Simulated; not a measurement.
# How long does CCSD(T) take for C2HAlB?

C2HAlB (SMILES [BH-]1=[C]2[Al+][C-]12) has 5 atoms, and is taken here with a charge of −1 and with spin multiplicity 1. A run at the CCSD(T)/def2-SVPD level (92 basis functions) took 3.3 s, on 1 thread of an Intel Xeon 6975P-C (Granite Rapids). Every run below took under ten seconds.

Neighbour distances: Al–C 2.00 Å, C–C 1.45 Å, B–C 1.48 Å, B–H 1.20 Å. Single points, run with an electronic-structure code. Each run used 1 thread of an Intel Xeon 6975P-C (Granite Rapids).
- PBE0 (def2-TZVPD, 163 functions; also forces): 2.8 s; energy −343.81747 hartree, HOMO–LUMO gap 4.00 eV
- MP2 (def2-TZVPPD, 176 functions; 8 frozen orbitals): 2.6 s; energy −343.33841 hartree, correlation energy −0.46663 hartree
- CCSD(T) (def2-SVPD, 92 functions; 8 frozen orbitals): 3.3 s; energy −343.12714 hartree, correlation energy −0.44761 hartree

No ratio to PBE0/def2-TZVPD is drawn for MP2/def2-TZVPPD or CCSD(T)/def2-SVPD, since the runs differ in settings.

Another geometry was used too. Neighbour distances: Al–C 2.01 Å, C–C 1.50 Å, B–C 1.49 Å, B–H 1.20 Å. Single point, computed with an electronic-structure code. Settings: def2-SVPD (92 functions); no search from other starts. r²SCAN-D4 took 0.92 s on 1 thread of an Intel Xeon 6975P-C (Granite Rapids). Result: energy −343.78024 hartree.

The CCSD(T)/def2-SVPD run was launched with `dft run input.yaml --threads 1 --pin off --max-ram 2610MiB --events-out events.jsonl --progress --plain --runs-dir runs`.

Times are wall-clock times, each measured once on a shared host, where other jobs can slow it. The times of the program are those of a development build of December 2026. Unless noted, its times include a search for a lower state from other starts. The results hold for the settings shown, and need not be converged.
